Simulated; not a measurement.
# Timings for Ag3In: PBE and r²SCAN

The system is a crystal of composition Ag3In. A relaxation of cell and atoms at the r²SCAN level (4 atoms, 16×16×16 k mesh) took 2.5 min, on 4 threads of an Arm Neoverse N1.

Starting cell: 4 atoms, space group Pm-3m, edges of 4.200 Å, angles of 90°, 18.52 Å³ per atom. Relaxations of cell and atoms, run with an electronic-structure code. Further output: fields on a grid. Settings: a 16×16×16 k mesh; no spin polarisation.
- PBE (plane waves to 420 eV with PAW): 18 s on 4 threads of an Intel Xeon 6975P-C (Granite Rapids); relaxed volume 18.98 Å³/atom, no gap
- r²SCAN (plane waves to 500 eV with PAW): 2.5 min on 4 threads of an Arm Neoverse N1; relaxed volume 18.35 Å³/atom, no gap

No cost ratio is given, since the runs differ in hardware and settings.

The r²SCAN run was launched with `dft run input.yaml --threads 4 --pin off --max-ram 8192MiB --backend cpu --events-out ev --progress --plain --runs-dir out`.

Times are wall-clock times, each measured once on a shared host, where other jobs can slow it. The program was a development build of December 2026, and later builds may differ in speed. The results hold for the settings shown, and need not be converged.
